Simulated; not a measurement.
The cost of calculations on HgSb2O6

The system is a crystal of composition HgSb2O6. A run at the r²SCAN level (18 atoms, 7×7×4 k mesh) took 74 s, on 1 thread of an Intel Xeon Platinum 8488C (Sapphire Rapids). Every run below took under five minutes.

Cell: 18 atoms, space group P4_2/mnm, edges of 4.925, 4.925 and 9.807 Å, angles of 90°, 13.22 Å³ per atom. Single points with forces, stress, populations, fields on a grid and field gradients, run with an electronic-structure code. Settings: a 7×7×4 k mesh; no spin polarisation. Each one ran with 1 thread of an Intel Xeon Platinum 8488C (Sapphire Rapids).

Method  Basis        Gap (eV)  Pressure (GPa)  Largest force (eV/Å)  Wall time
PBE     PAW, 420 eV  none      −0.1            0.064                 45 s
r²SCAN  PAW, 500 eV  none      −7.7            0.289                 74 s

No ratio is drawn from the two times, since the runs differ in settings.

The r²SCAN run was launched with:
    dft run input.yaml --threads 1 --pin off --max-ram 2560MiB --backend cpu --events-out ev --progress --plain --runs-dir out

Each time is the wall time of a single run on a host shared with other jobs, which makes it rough. The program was a development build of December 2026, and later builds may differ in speed. The results hold for the settings shown, and need not be converged.
